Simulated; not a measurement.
# How long does CCSD(T) take for CH2AuFO?

CH2AuFO has 6 atoms, and is taken here as neutral and with spin multiplicity 1. A run at the CCSD(T)/def2-TZVP level (145 basis functions) took 2.9 min, on 1 thread of an Intel Xeon at 2.5 GHz (Skylake/Cascade Lake). Every run below took under five minutes.

Neighbour distances include: Au–O 2.27 Å, C–F 1.31 Å, C–O 1.19 Å, Au–H 1.55 Å. Single points, run with an electronic-structure code. Settings: core potential. Hardware for each run: 1 thread of an Intel Xeon at 2.5 GHz (Skylake/Cascade Lake).

| Method | Basis | Energy (hartree) | Correlation energy (hartree) | HOMO–LUMO gap (eV) | Dipole (D) | Wall time | Notes |
| --- | --- | --- | --- | --- | --- | --- | --- |
| PBE0 | def2-TZVPD (178 functions) | −349.97638 | – | 4.50 | 5.64 | 11 s | also forces |
| CCSD(T) | def2-TZVP (145 functions) | −349.29723 | −1.08914 | – | – | 2.9 min | 3 frozen orbitals |

No cost ratio is given, since the runs differ in settings.

The CCSD(T)/def2-TZVP run was launched with `dft run input.yaml --threads 1 --pin off --max-ram 2610MiB --events-out events.jsonl --progress --plain --runs-dir runs`.

Times are wall-clock times, each measured once on a shared host, where other jobs can slow it. The program was a development build of December 2026, and later builds may differ in speed. Unless noted, its times include a search for a lower state from other starts. The results hold for the settings shown, and need not be converged.
